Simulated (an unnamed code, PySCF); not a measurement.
# Timings for SiNH4: CCSDTQ and more

SiNH4 has 6 atoms, and is taken here with a charge of +1 and with spin multiplicity 1. A run at the CCSDTQ/STO-3G level (18 basis functions) needed 54 s in PySCF, on 1 thread of an Arm Neoverse V1.

Neighbour distances: Si–N 1.75 Å, Si–H 1.48 to 1.49 Å, N–H 1.02 Å. Single points, run with PySCF 2.14.0. Settings: STO-3G (18 functions). Each one ran with 1 thread of an Arm Neoverse V1.

| Method | Energy (hartree) | Correlation energy (hartree) | HOMO–LUMO gap (eV) | Wall time | Notes |
| --- | --- | --- | --- | --- | --- |
| r²SCAN | −342.10274 | – | 0.36 | 4.8 s |  |
| B3LYP | −342.15748 | – | 2.19 | 3.3 s |  |
| M06-2X | −342.14564 | – | 5.18 | 4.2 s |  |
| PBE0 | −341.96930 | – | 2.63 | 2.9 s |  |
| B2PLYP | −341.92396 | – | – | 3.6 s | 6 frozen orbitals |
| MP2 | −341.38014 | −0.07833 | – | 0.85 s | 6 frozen orbitals |
| CISD | −341.41497 | −0.11316 | – | 0.91 s | 6 frozen orbitals |
| CCSD(T) | −341.42763 | −0.12582 | – | 1.1 s | 6 frozen orbitals |
| CCSDT | −341.42913 | −0.12732 | – | 1.6 s | 6 frozen orbitals |
| CCSDT(Q) | −341.42936 | −0.12755 | – | 1.8 s | 6 frozen orbitals |
| CCSDTQ | −341.42931 | −0.12750 | – | 54 s | 6 frozen orbitals |

On like hardware and at like settings, B3LYP took about 0.69 times as long as r²SCAN, B2PLYP about 0.75 times and CCSDTQ about 11 times. A ratio under one can come from fewer iterations or a quieter host. No ratio to r²SCAN is drawn for some of the others, because of a very short run. CCSDTQ lies 1.68 millihartree below CCSD(T).

Neighbour distances at the start: Si–N 1.64 Å, Si–H 1.42 to 1.47 Å, N–H 1.01 Å. Geometry optimisation, run with the unnamed code. Settings: def2-SVP (52 functions), PBE-D4. Result: energy −346.01599 hartree.

The CCSDTQ/STO-3G run was launched with `OMP_NUM_THREADS=1 python input.py`.

Each time is the wall time of a single run on a host shared with other jobs, which makes it rough. The unnamed code was a development build of December 2026. The results hold for the settings shown, and need not be converged.
